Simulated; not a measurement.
# Timings for In2N2: PBE, CCSD(T) and more

In2N2 has 4 atoms, and is taken here with a charge of −1 and with spin multiplicity 4, which need not be its ground state. A run at the CCSD(T)/def2-SVPD level (104 basis functions) finished in 15 s, on 4 threads of an Intel Xeon 6975P-C (Granite Rapids), building on an earlier run. Every run below took under a minute.

Neighbour distances: In–In 2.85 Å, N–N 1.11 Å. No bond of normal length joins In2 and N2, which come within 4.27 Å. Single points, run with an electronic-structure code. Settings: unrestricted; no search from other starts; core potential; started from an earlier run. Each one ran with 4 threads of an Intel Xeon 6975P-C (Granite Rapids).

| Method | Basis | Energy (hartree) | Correlation energy (hartree) | Wall time | Notes |
| --- | --- | --- | --- | --- | --- |
| BLYP-D4 | def2-TZVPD (186 functions) | −489.81499 | – | 1.9 s |  |
| PBE-D4 | def2-TZVPD (186 functions) | −489.79111 | – | 1.5 s |  |
| r²SCAN-D4 | def2-TZVPD (186 functions) | −489.97972 | – | 3.0 s |  |
| BHLYP-D4 | def2-TZVPD (186 functions) | −489.67549 | – | 3.6 s |  |
| PBE0-D4 | def2-TZVPD (186 functions) | −489.77262 | – | 3.1 s |  |
| MP2 | def2-TZVPD (186 functions) | −488.37669 | −0.92326 | 2.8 s | 10 frozen orbitals |
| CCSD(T) | def2-SVPD (104 functions) | −487.82693 | −0.51430 | 15 s | 10 frozen orbitals |

No ratio to PBE-D4/def2-TZVPD is drawn for the higher levels, because of different settings or a start from an earlier run. The highest filled level lies above zero in at least one run, where the extra charge is then held only by the finite basis.

The CCSD(T)/def2-SVPD run was launched with `dft run in.yaml --threads 4 --pin off --events-out ev --progress --plain --max-ram 4787MiB`.

Times are wall-clock times, each measured once on a shared host, where other jobs can slow it. The program was a development build of December 2026, and later builds may differ in speed. Results belong to these settings; their convergence is not shown here.
